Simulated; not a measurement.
# What PBE and B3LYP cost for SiHCl2F

SiHCl2F has 5 atoms, and is taken here with a charge of +1 and with spin multiplicity 2. A run at the B3LYP/def2-TZVP level (148 basis functions) needed 4.8 s, on 1 thread of an AMD EPYC 9R45 (Zen 5).

Neighbour distances: Si–Cl 2.09 Å, Si–F 1.58 Å, Si–H 1.46 Å. Single points, computed with an electronic-structure code. Settings: def2-TZVP (148 functions); unrestricted. Each run used 1 thread of an AMD EPYC 9R45 (Zen 5).

| Method | Energy (hartree) | Wall time |
| --- | --- | --- |
| PBE | −1309.56229 | 7.2 s |
| HF | −1307.80459 | 6.6 s |
| B3LYP | −1310.22143 | 4.8 s |

No ratio to PBE is drawn for B3LYP, because of searches for a lower state.

The B3LYP run was launched with `dft run input.yaml --threads 1 --pin off --max-ram 3480MiB --events-out events.jsonl --progress --plain --runs-dir runs`.

Each time is the wall time of a single run on a host shared with other jobs, which makes it rough. The program was a development build of December 2026, and later builds may differ in speed. Unless noted, its times include a search for a lower state from other starts. Results belong to these settings; their convergence is not shown here.
